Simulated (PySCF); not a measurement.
# C6H7F at 3 levels of theory: results, times and hardware

C6H7F (SMILES FC1=CCC2CC12) has 14 atoms, and is taken here as neutral and with spin multiplicity 1. An NMR calculation at the PBE0/pcSseg-1 level (154 basis functions) took 16 s in PySCF, on 1 thread of an Intel Xeon 6975P-C (Granite Rapids).

Neighbour distances: C–F 1.34 Å, C–C 1.33 to 1.52 Å, C–H 1.07 to 1.09 Å. NMR calculations, run with PySCF 2.14.0 (with in-house routines). Settings: density fitting. Each run used 1 thread of an Intel Xeon 6975P-C (Granite Rapids).

| Method | Basis | Mean C shielding (ppm) | Mean H shielding (ppm) | HOMO–LUMO gap (eV) | Wall time | Notes |
| --- | --- | --- | --- | --- | --- | --- |
| KT3 | 3-21G (77 functions) | 153.7 | 31.24 | 5.37 | 6.8 s | also field gradients |
| PBE0 | pcSseg-1 (154 functions) | 124.1 | 29.70 | 7.30 | 16 s | also field gradients and fields on a grid |
| ωB97X-D | pcSseg-1 (154 functions) | 124.0 | 29.83 | 10.96 | 17 s |  |

No ratio to KT3/3-21G is drawn for PBE0/pcSseg-1 or ωB97X-D/pcSseg-1, since the runs differ in settings.

Times are wall-clock times, each measured once on a host shared with other jobs, which makes it rough. Results belong to these settings; their convergence is not shown here.
